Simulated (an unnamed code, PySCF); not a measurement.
# Timings for Al2Si2H6: BLYP, CCSD(T) and more

Al2Si2H6 has 10 atoms, and is taken here as neutral and with spin multiplicity 1. A run at the CCSD(T)/def2-TZVPP level (252 basis functions) needed 4.6 min in the unnamed code, on 2 threads of an AMD EPYC 9R14 (Zen 4).

Neighbour distances: Al–Si 2.34 to 2.46 Å, Al–Al 2.48 Å, Si–H 1.49 to 1.58 Å, Al–H 1.58 to 1.88 Å. Single points, run with the unnamed code. Hardware for each run: 2 threads of an AMD EPYC 9R14 (Zen 4).

| Method | Basis | Energy (hartree) | Correlation energy (hartree) | HOMO–LUMO gap (eV) | Dipole (D) | Wall time | Notes |
| --- | --- | --- | --- | --- | --- | --- | --- |
| BLYP-D4 | def2-TZVPP (252 functions) | −1067.43075 | – | 2.79 | – | 2.5 s |  |
| revPBE-D4 | def2-TZVPP (252 functions) | −1067.22887 | – | 2.83 | – | 2.4 s |  |
| B97M-V | def2-TZVPP (252 functions) | −1067.17343 | – | 3.10 | – | 9.0 s |  |
| r²SCAN-D4 | def2-TZVPP (252 functions) | −1067.31951 | – | 3.09 | 0.21 | 6.0 s | also forces |
| HSE06-D4 | def2-TZVPP (252 functions) | −1066.93442 | – | 3.55 | – | 4.1 s |  |
| PBE0-D4 | def2-TZVPP (252 functions) | −1066.96038 | – | 4.29 | – | 3.8 s |  |
| r²SCAN0-D4 | def2-TZVPP (252 functions) | −1067.30099 | – | 4.47 | – | 6.5 s |  |
| B2PLYP | def2-TZVPP (252 functions) | −1066.93569 | – | – | – | 6.5 s | 20 frozen orbitals |
| MP2 | def2-QZVPP (460 functions) | −1065.62059 | −0.43637 | – | – | 25 s | 20 frozen orbitals |
| RPA@PBE | def2-TZVPP (252 functions) | −1065.91397 | −0.82320 | – | – | 6.0 s | 20 frozen orbitals |
| CCSD(T) | def2-TZVPP (252 functions) | −1065.64766 | −0.49400 | – | – | 4.6 min | 20 frozen orbitals |

At the same numerical settings on the same kind of machine, B2PLYP/def2-TZVPP took about 2.6 times as long as BLYP-D4/def2-TZVPP, RPA@PBE/def2-TZVPP about 2.4 times and CCSD(T)/def2-TZVPP about 110 times. No ratio to BLYP-D4/def2-TZVPP is drawn for r²SCAN-D4/def2-TZVPP or MP2/def2-QZVPP, since the runs differ in settings.

Neighbour distances: Al–Si 2.34 to 2.46 Å, Al–Al 2.48 Å, Si–H 1.49 to 1.58 Å, Al–H 1.58 to 1.88 Å. Single points, computed with PySCF 2.14.0. Hardware for each run: 1 thread of an Intel Xeon at 2.5 GHz (Skylake/Cascade Lake).

| Method | Basis | Energy (hartree) | Correlation energy (hartree) | HOMO–LUMO gap (eV) | Dipole (D) | Notes |
| --- | --- | --- | --- | --- | --- | --- |
| HF | def2-SVP (102 functions) | −1064.78153 | – | 8.70 | 0.57 | also forces |
| PBE0 | def2-SVP (102 functions) | −1066.58072 | – | 4.34 | 0.31 | also forces |
| CCSD(T) | 6-31G (64 functions) | −1065.18720 | −0.24424 | – | – | 20 frozen orbitals |

The CCSD(T)/def2-TZVPP run was launched with `dft run in.yaml --threads 2 --pin off --events-out ev --progress --plain --max-ram 4352MiB`.

Each time is the wall time of a single run on a shared host, where other jobs can slow it. The unnamed code was a development build of December 2026, and later builds may differ in speed. Unless noted, its times include a search for a lower state from other starts. The results hold for the settings shown, and need not be converged.
